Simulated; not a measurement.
# C3H6FIn: results and run times by method

C3H6FIn has 11 atoms, and is taken here with a charge of −1 and with spin multiplicity 2. A run at the r²SCANh-D3(BJ)/def2-TZVP level (210 basis functions) needed 4.7 s, on 4 threads of an AMD EPYC 9R45 (Zen 5). Every run below took under ten seconds.

Neighbour distances: In–F 1.98 Å, In–C 2.11 to 2.13 Å, C–C 1.33 Å, C–H 1.09 Å. Single points, computed with an electronic-structure code. Settings: unrestricted; core potential. Hardware for each run: 4 threads of an AMD EPYC 9R45 (Zen 5).
- wPBEh (def2-TZVPP, 258 functions): 4.6 s; energy −407.76815 hartree
- r²SCANh-D3(BJ) (def2-TZVP, 210 functions): 4.7 s; energy −407.92706 hartree

No cost ratio is given, since the runs differ in settings.

The r²SCANh-D3(BJ)/def2-TZVP run was launched with `dft run in.yaml --threads 4 --pin off --events-out ev --progress --plain --max-ram 10444MiB`.

Times are wall-clock times, each measured once on a host shared with other jobs, which makes it rough. The times of the program are those of a development build of December 2026. Unless noted, its times include a search for a lower state from other starts. The results hold for the settings shown, and need not be converged.
